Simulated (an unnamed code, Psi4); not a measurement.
# The cost of calculations on Be2O2

Be2O2 has 4 atoms, and is taken here as neutral and with spin multiplicity 1. A run at the CCSD(T)/def2-TZVPP level (100 basis functions) took 2.1 s in the unnamed code, on 4 threads of an AMD EPYC 7B13 (Zen 3), building on an earlier run.

Neighbour distances: Be–O 1.50 Å, Be–Be 1.74 Å. Single points, run with the unnamed code. Settings: no search from other starts; started from an earlier run. Each run used 4 threads of an AMD EPYC 7B13 (Zen 3).

| Method | Basis | Energy (hartree) | Correlation energy (hartree) | HOMO–LUMO gap (eV) | Wall time | Notes |
| --- | --- | --- | --- | --- | --- | --- |
| BLYP-D4 | def2-TZVP (100 functions) | −180.10047 | – | 2.59 | 0.40 s |  |
| PBE-D4 | def2-TZVP (100 functions) | −179.89892 | – | 2.72 | 0.60 s | also forces |
| B97M-V | def2-TZVP (100 functions) | −180.10836 | – | 3.13 | 1.1 s |  |
| r²SCAN-D4 | def2-TZVP (100 functions) | −180.02390 | – | 3.49 | 0.70 s |  |
| HF | def2-TZVP (100 functions) | −179.16582 | – | 11.12 | 0.30 s |  |
| CAM-B3LYP-D4 | def2-TZVP (100 functions) | −180.04628 | – | 7.20 | 0.60 s |  |
| HSE06-D4 | def2-TZVP (100 functions) | −179.89041 | – | 4.23 | 0.60 s |  |
| r²SCAN0-D4 | def2-TZVP (100 functions) | −179.99574 | – | 5.51 | 0.96 s |  |
| PBE-QIDH | def2-TZVP (100 functions) | −179.88510 | – | – | 0.80 s | 2 frozen orbitals |
| MP2 | def2-TZVP (100 functions) | −179.77505 | −0.60923 | – | 0.30 s | 2 frozen orbitals |
| RPA@PBE | def2-TZVP (100 functions) | −180.06564 | −0.93657 | – | 0.80 s | 2 frozen orbitals |
| CCSD(T) | def2-TZVPP (100 functions) | −179.79793 | −0.63211 | – | 2.1 s | 2 frozen orbitals |

No ratio to PBE-D4/def2-TZVP is drawn for the higher levels, since the runs differ in settings.

Another geometry was used too. Neighbour distances: Be–O 1.50 Å, Be–Be 1.82 Å. Single points, run with Psi4 1.11.

| Method | Basis | Energy (hartree) | Correlation energy (hartree) | HOMO–LUMO gap (eV) | Notes |
| --- | --- | --- | --- | --- | --- |
| PBE | def2-SVP (46 functions) | −179.65494 | – | 2.36 | also forces |
| r²SCAN | 6-311G** (72 functions) | −180.00077 | – | 3.21 | also forces |
| HF | def2-SVP (46 functions) | −178.91031 | – | 11.12 | also forces |
| PBE0 | cc-pVTZ (120 functions) | −179.90111 | – | 4.74 | also forces |
| B2PLYP-D4 | pcSseg-1 (58 functions) | −179.95979 | – | – | 4 frozen orbitals; unrestricted; sfX2C; density fitting; density fitting for correlation |
| MP2 | def2-SVP (46 functions) | −179.34049 | −0.43018 | – | 2 frozen orbitals |
| CCSD | 6-311+G* (88 functions) | −179.62286 | −0.47781 | – | 4 frozen orbitals; density fitting; density fitting for correlation |

No ratio to PBE/def2-SVP is drawn for the higher levels, since the runs differ in hardware and settings.

The CCSD(T)/def2-TZVPP run was launched with `dft run in.yaml --threads 4 --pin off --events-out ev --progress --plain --max-ram 3916MiB`.

Times are wall-clock times, each measured once on a host shared with other jobs, which makes it rough. The unnamed code was a development build of December 2026, and later builds may differ in speed. Results belong to these settings; their convergence is not shown here.
